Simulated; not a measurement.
# How long does r²SCAN take for MgAgH3?

The system is a crystal of composition MgAgH3. A relaxation of cell and atoms at the r²SCAN+rVV10 level (10 atoms, 6×6×6 k mesh) needed 42 s, on 4 threads of an Arm Neoverse V1. Every run below took under a minute.

Starting cell: 10 atoms, space group R-3, edges of 5.467 Å, angles of 55.6°, 10.37 Å³ per atom. Relaxation of cell and atoms, run with an electronic-structure code. Settings: plane waves to 500 eV with PAW; a 6×6×6 k mesh; no spin polarisation. r²SCAN+rVV10 took 42 s on 4 threads of an Arm Neoverse V1. Result: relaxed volume 10.58 Å³/atom, gap 2.05 eV.

Starting cell: 10 atoms, space group R-3, edges of 5.937 Å, angles of 53°, 12.38 Å³ per atom. Relaxation of cell and atoms, run with an electronic-structure code. Settings: plane waves to 420 eV with PAW; a 6×6×6 k mesh; no spin polarisation. PBEsol took 33 s on 4 threads of an Arm Neoverse V1. Result: relaxed volume 10.37 Å³/atom, gap 1.45 eV.

The r²SCAN+rVV10 run was launched with `dft run input.yaml --threads 4 --pin off --max-ram 4608MiB --backend cpu --events-out ev --progress --plain --runs-dir out`.

Times are wall-clock times, each measured once on a shared host, where other jobs can slow it. The program was a development build of December 2026, and later builds may differ in speed. Gaps are read on the k mesh, which can miss the band edges. The results hold for the settings shown, and need not be converged.
